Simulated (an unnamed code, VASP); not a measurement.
# CuCH2O3 at 2 levels of theory: results, times and hardware

The system is a crystal of composition CuCH2O3. A run at the r²SCAN level (14 atoms, 7×4×4 k mesh) finished in 1.8 min in the unnamed code, on 1 thread of an Arm Neoverse V1, building on an earlier run.

Cell: 14 atoms, space group P2_1/m, edges of 3.292, 6.002 and 7.323 Å, angles of 90°, 101.8° and 90°, 10.12 Å³ per atom. Single point with forces, stress, bands on a path, DOS, populations and fields on a grid, run with the unnamed code. Settings: plane waves to 500 eV with PAW; a 7×4×4 k mesh; no spin polarisation; started from an earlier run. r²SCAN took 1.8 min on 1 thread of an Arm Neoverse V1. Result: no gap, pressure 0.8 GPa, largest force 5.175 eV/Å.

The forces show that the atoms are well away from equilibrium.

Another cell: 14 atoms, space group P2_1/m, edges of 3.308, 6.030 and 7.357 Å, angles of 90°, 101.8° and 90°, 10.26 Å³ per atom. Single point with forces and stress, computed with VASP 6.6.1. Settings: plane waves to 520 eV with PAW (C, Cu, H, O); a 7×4×4 k mesh; no spin polarisation; PBE with 1 MPI rank on an Intel Xeon Platinum 8488C (Sapphire Rapids). Result: no gap, pressure 4.2 GPa, largest force 5.630 eV/Å.

The forces show that the atoms are well away from equilibrium.

The r²SCAN run was launched with `dft run input.yaml --threads 1 --pin off --max-ram 2560MiB --backend cpu --events-out ev --progress --plain --runs-dir out`.

Each time is the wall time of a single run on a shared host, where other jobs can slow it. The times of the unnamed code are those of a development build of December 2026. Results belong to these settings; their convergence is not shown here.
